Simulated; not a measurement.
# What PBE and HSE06 cost for TiSi16N24

The system is a supercell of composition TiSi16N24 with a charge of −4 per cell. A run at the HSE06 level (41 atoms, 1×1×1 shifted k mesh) needed 4.1 s, on one NVIDIA H100 GPU and 4 threads of an AMD EPYC 7R13 (Zen 3).

Cell: 41 atoms, edges of 7.663, 7.663 and 8.778 Å, angles of 90°, 90° and 120°, 10.89 Å³ per atom. Single points with forces, computed with an electronic-structure code. Settings: no spin polarisation. Each one ran with one NVIDIA H100 GPU and 4 threads of an AMD EPYC 7R13 (Zen 3).

| Method | Basis | k mesh | Gap (eV) | Largest force (eV/Å) | Wall time |
| --- | --- | --- | --- | --- | --- |
| PBE | PAW (an earlier set), 420 eV | 2×2×2 shifted | 2.93 | 0.173 | 1.4 s |
| r²SCAN | PAW (an earlier set), 500 eV | 1×1×1 shifted | 3.35 | 0.470 | 1.4 s |
| HSE06 | PAW (an earlier set), 420 eV | 1×1×1 shifted | 4.48 | 0.652 | 4.1 s |

No ratio to PBE is drawn for r²SCAN or HSE06, since the runs differ in settings.

Each time is the wall time of a single run on a shared host, where other jobs can slow it. Other jobs may have used the GPU too. The times of the program are those of a development build of December 2026. Gaps lie between the cell's highest filled and lowest empty level on the k mesh. The 1×1×1 mesh is coarse, and a denser one would cost more. Results belong to these settings; their convergence is not shown here.
